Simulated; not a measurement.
# Timings for SbN2H4OCl: r²SCAN and PBE0

SbN2H4OCl (SMILES N[NH][Sb]([OH])[Cl]) has 9 atoms, and is taken here as neutral and with spin multiplicity 3, which need not be its ground state. A run at the PBE0/def2-TZVPD level (252 basis functions) needed 70 s, on 2 threads of an Arm Neoverse V2.

Neighbour distances include: Sb–Cl 2.42 Å, Sb–O 1.98 Å, Sb–N 2.02 Å, N–N 1.39 Å. Single point, computed with an electronic-structure code. Settings: def2-TZVPD (252 functions); unrestricted; core potential. PBE0 took 70 s on 2 threads of an Arm Neoverse V2. Result: energy −887.22295 hartree.

Another geometry was used too. Neighbour distances include: Sb–Cl 2.36 Å, Sb–O 1.98 Å, Sb–N 2.08 Å, N–N 1.41 Å. Single point, run with an electronic-structure code. Settings: def2-SVP (106 functions); unrestricted; no search from other starts; core potential. r²SCAN-D4 took 6.3 s on 2 threads of an Arm Neoverse V2. Result: energy −887.14967 hartree.

The PBE0/def2-TZVPD run was launched with `dft run input.yaml --threads 2 --pin off --max-ram 4350MiB --events-out events.jsonl --progress --plain --runs-dir runs`.

Each time is the wall time of a single run on a shared host, where other jobs can slow it. The program was a development build of December 2026, and later builds may differ in speed. Unless noted, its times include a search for a lower state from other starts. The results hold for the settings shown, and need not be converged.
